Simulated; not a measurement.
Si3N2H10O: results and run times by method

Si3N2H10O (SMILES N[SiH2]O[SiH2]N[SiH3]) has 16 atoms, and is taken here as neutral and with spin multiplicity 3, which need not be its ground state. A run at the PBE0/def2-SVPD level (215 basis functions) finished in 17 s, on 4 threads of an Arm Neoverse V1. Every run below took under a minute.

Neighbour distances: Si–O 1.68 to 1.69 Å, Si–N 1.73 to 1.75 Å, Si–H 1.50 to 1.51 Å, N–H 1.02 to 1.03 Å. Single point, run with an electronic-structure code. Settings: def2-SVPD (215 functions); unrestricted. PBE0 took 17 s on 4 threads of an Arm Neoverse V1. Result: energy −1058.17943 hartree.

Another geometry was used too. Neighbour distances: Si–O 1.61 to 1.63 Å, Si–N 1.72 to 1.73 Å, Si–H 1.46 to 1.47 Å, N–H 1.01 Å. Single point, run with an electronic-structure code. Settings: def2-SVP (146 functions); unrestricted; no search from other starts. r²SCAN-D4 took 4.5 s on 4 threads of an Arm Neoverse V1. Result: energy −1058.55165 hartree.

The PBE0/def2-SVPD run was launched with:
    dft run input.yaml --threads 4 --pin off --max-ram 7830MiB --events-out events.jsonl --progress --plain --runs-dir runs

Each time is the wall time of a single run on a host shared with other jobs, which makes it rough. The times of the program are those of a development build of December 2026. Unless noted, its times include a search for a lower state from other starts. Results belong to these settings; their convergence is not shown here.
